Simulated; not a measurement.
# What r²SCAN and CCSD(T) cost for C5H8SSi

C5H8SSi (SMILES [SiH3]SC1=CC=CC1) has 15 atoms, and is taken here as neutral and with spin multiplicity 1. A run at the CCSD(T)/def2-SVP level (146 basis functions) needed 19 s, on 4 threads of an Arm Neoverse V2.

Neighbour distances include: Si–S 2.16 Å, C–S 1.78 Å, C–C 1.35 to 1.51 Å, Si–H 1.49 Å. Single points, run with an electronic-structure code. Each one ran with 4 threads of an Arm Neoverse V2.

| Method | Basis | Energy (hartree) | Correlation energy (hartree) | Wall time | Notes |
| --- | --- | --- | --- | --- | --- |
| MP2 | def2-TZVPP (351 functions) | −881.63539 | −1.10222 | 8.7 s | 15 frozen orbitals |
| CCSD(T) | def2-SVP (146 functions) | −881.08097 | −1.00026 | 19 s | 15 frozen orbitals |

No ratio is drawn from the two times, since the runs differ in settings.

Another geometry was used too. Neighbour distances include: Si–S 2.15 Å, C–S 1.75 Å, C–C 1.34 to 1.50 Å, Si–H 1.45 to 1.46 Å. Single point, run with an electronic-structure code. Settings: def2-SVP (146 functions); no search from other starts. r²SCAN-D4 took 1.9 s on 4 threads of an Arm Neoverse V2. Result: energy −882.47928 hartree.

The CCSD(T)/def2-SVP run was launched with `dft run input.yaml --threads 4 --pin off --max-ram 7830MiB --events-out events.jsonl --progress --plain --runs-dir runs`.

Times are wall-clock times, each measured once on a host shared with other jobs, which makes it rough. The program was a development build of December 2026, and later builds may differ in speed. Unless noted, its times include a search for a lower state from other starts. The results hold for the settings shown, and need not be converged.
